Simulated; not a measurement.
The cost of calculations on Mo16PH3

The system is a slab of composition Mo16PH3. A run at the r²SCAN level (20 atoms, 5×6×1 k mesh) took 87 s, on 4 threads of an Intel Xeon Platinum 8259CL (Cascade Lake).

Cell: 20 atoms, edges of 6.300, 5.456 and 23.182 Å, angles of 90°, 90° and 54.7°. Single points with forces, run with an electronic-structure code. Settings: a 5×6×1 k mesh; no spin polarisation.

Method         Basis        Gap (eV)  Largest force (eV/Å)  Wall time  Hardware
PBE            PAW, 420 eV  none      0.834                 3.2 s      1 × NVIDIA H100 + 2 threads, AMD EPYC 7R13 (Zen 3)
revPBE-D3(BJ)  PAW, 420 eV  none      0.790                 3.1 s      1 × NVIDIA H100 + 2 threads, AMD EPYC 7R13 (Zen 3)
r²SCAN         PAW, 500 eV  none      0.898                 87 s       4 threads, Intel Xeon Platinum 8259CL (Cascade Lake)
r²SCAN         PAW, 500 eV  none      0.898                 4.1 s      1 × NVIDIA H100 + 2 threads, AMD EPYC 7R13 (Zen 3)

No ratio to PBE is drawn for r²SCAN (CPU) or r²SCAN (GPU), since the runs differ in hardware or settings. The forces show that the atoms are well away from equilibrium.

The r²SCAN (CPU) run was launched with:
    dft run input.yaml --threads 4 --pin off --max-ram 8192MiB --backend cpu --events-out ev --progress --plain --runs-dir out

Times are wall-clock times, each measured once on a shared host, where other jobs can slow it. Other jobs may have used the GPU too. The program was a development build of December 2026, and later builds may differ in speed. The results hold for the settings shown, and need not be converged.
